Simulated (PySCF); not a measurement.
# How long does M06-L take for DyH12O6?

DyH12O6 has 19 atoms, and is taken here with a charge of +4 and with spin multiplicity 1. A run at the M06-L level (174 basis functions) finished in 17 s in PySCF, on 4 threads of an Arm Neoverse V2, building on an earlier run. Every run below took under a minute.

Neighbour distances: Dy–O 2.22 Å, O–H 0.99 Å. Single points with forces, computed with PySCF 2.14.0. Settings: Dy lcecp-2-SVP with ECP54, O def2-SVP, H def2-SVP (174 functions); density fitting; 8 f electrons in the core, outside the multiplicity; started from an earlier run. Each one ran with 4 threads of an Arm Neoverse V2.

| Method | Energy (hartree) | HOMO–LUMO gap (eV) | Wall time |
| --- | --- | --- | --- |
| BP86 | −500.71840 | 5.21 | 12 s |
| M06-L | −500.59793 | 5.72 | 17 s |

No ratio is drawn from the two times, because of a start from an earlier run.

The M06-L run was launched with `OMP_NUM_THREADS=4 python run.py`.

Times are wall-clock times, each measured once on a shared host, where other jobs can slow it. The results hold for the settings shown, and need not be converged.
